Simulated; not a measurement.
# What LDA and CCSD(T) cost for CH6AlBSi

CH6AlBSi has 10 atoms, and is taken here as neutral and with spin multiplicity 1. A run at the CCSD(T)/def2-TZVPP level (230 basis functions) took 81 s, on 2 threads of an Arm Neoverse V2. Every run below took under five minutes.

Neighbour distances include: Al–Si 2.52 Å, Si–C 1.94 Å, B–Si 2.18 Å, Al–B 1.98 Å. Single points, computed with an electronic-structure code. Hardware for each run: 2 threads of an Arm Neoverse V2.

| Method | Basis | Energy (hartree) | Correlation energy (hartree) | HOMO–LUMO gap (eV) | Dipole (D) | Wall time | Notes |
| --- | --- | --- | --- | --- | --- | --- | --- |
| LDA | def2-TZVPP (230 functions) | −595.56997 | – | 2.70 | – | 1.9 s |  |
| BLYP-D4 | def2-TZVPP (230 functions) | −598.43383 | – | 2.77 | – | 3.6 s |  |
| B97M-V | def2-TZVPP (230 functions) | −598.35394 | – | 3.12 | – | 14 s |  |
| r²SCAN-D4 | def2-TZVPP (230 functions) | −598.36973 | – | 3.21 | 0.84 | 7.5 s | also forces |
| CAM-B3LYP-D4 | def2-TZVPP (230 functions) | −598.42636 | – | 6.57 | – | 4.9 s |  |
| HSE06-D4 | def2-TZVPP (230 functions) | −598.13028 | – | 3.70 | – | 4.6 s |  |
| PBE0-D4 | def2-TZVPP (230 functions) | −598.14808 | – | 4.45 | – | 4.3 s |  |
| PBE-QIDH | def2-TZVPP (230 functions) | −597.95161 | – | – | – | 8.0 s | 12 frozen orbitals |
| MP2 | def2-QZVPP (434 functions) | −597.38933 | −0.51704 | – | – | 28 s | 12 frozen orbitals |
| RPA@PBE | def2-TZVPP (230 functions) | −597.69570 | −0.89159 | – | – | 7.5 s | 12 frozen orbitals |
| CCSD(T) | def2-TZVPP (230 functions) | −597.41259 | −0.55880 | – | – | 81 s | 12 frozen orbitals |

On like hardware and at like settings, PBE-QIDH/def2-TZVPP took about 4.3 times as long as LDA/def2-TZVPP, RPA@PBE/def2-TZVPP about 4.1 times and CCSD(T)/def2-TZVPP about 44 times. No ratio to LDA/def2-TZVPP is drawn for r²SCAN-D4/def2-TZVPP or MP2/def2-QZVPP, since the runs differ in settings.

The CCSD(T)/def2-TZVPP run was launched with `dft run in.yaml --threads 2 --pin off --events-out ev --progress --plain --max-ram 4352MiB`.

Times are wall-clock times, each measured once on a host shared with other jobs, which makes it rough. The times of the program are those of a development build of December 2026. Unless noted, its times include a search for a lower state from other starts. The results hold for the settings shown, and need not be converged.
